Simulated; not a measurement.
# Zn3Ge at 3 levels of theory: results, times and hardware

The system is a crystal of composition Zn3Ge. A relaxation of cell and atoms at the r²SCAN level (4 atoms, 10×10×10 k mesh) took 50 s, on 2 threads of an Arm Neoverse V2.

Starting cell: 4 atoms, space group I4/mmm, edges of 4.866 Å, angles of 132.1°, 132.1° and 70°, 15.52 Å³ per atom. Relaxations of cell and atoms, run with an electronic-structure code. Settings: no spin polarisation.

| Method | Basis | k mesh | Relaxed volume (Å³/atom) | Gap (eV) | Wall time | Hardware | Notes |
| --- | --- | --- | --- | --- | --- | --- | --- |
| BLYP | PAW, 420 eV | 10×10×10 | 18.19 | none | 52 s | 2 threads, Arm Neoverse V2 | also fields on a grid |
| RPBE | PAW, 420 eV | 10×10×10 | 17.05 | none | 35 s | 2 threads, Arm Neoverse V2 | also fields on a grid |
| r²SCAN | PAW, 500 eV | 10×10×10 | 15.53 | none | 50 s | 2 threads, Arm Neoverse V2 |  |
| r²SCAN | PAW, 500 eV | 16×16×16 | 15.50 | none | 72 s | 4 threads, Arm Neoverse V1 |  |

No ratio to BLYP is drawn for r²SCAN (10×10×10 mesh) or r²SCAN (16×16×16 mesh), since the runs differ in hardware or settings.

The r²SCAN (10×10×10 mesh) run was launched with `dft run input.yaml --threads 2 --pin off --max-ram 5632MiB --backend cpu --events-out ev --progress --plain --runs-dir out`.

Times are wall-clock times, each measured once on a shared host, where other jobs can slow it. The times of the program are those of a development build of December 2026. The results hold for the settings shown, and need not be converged.
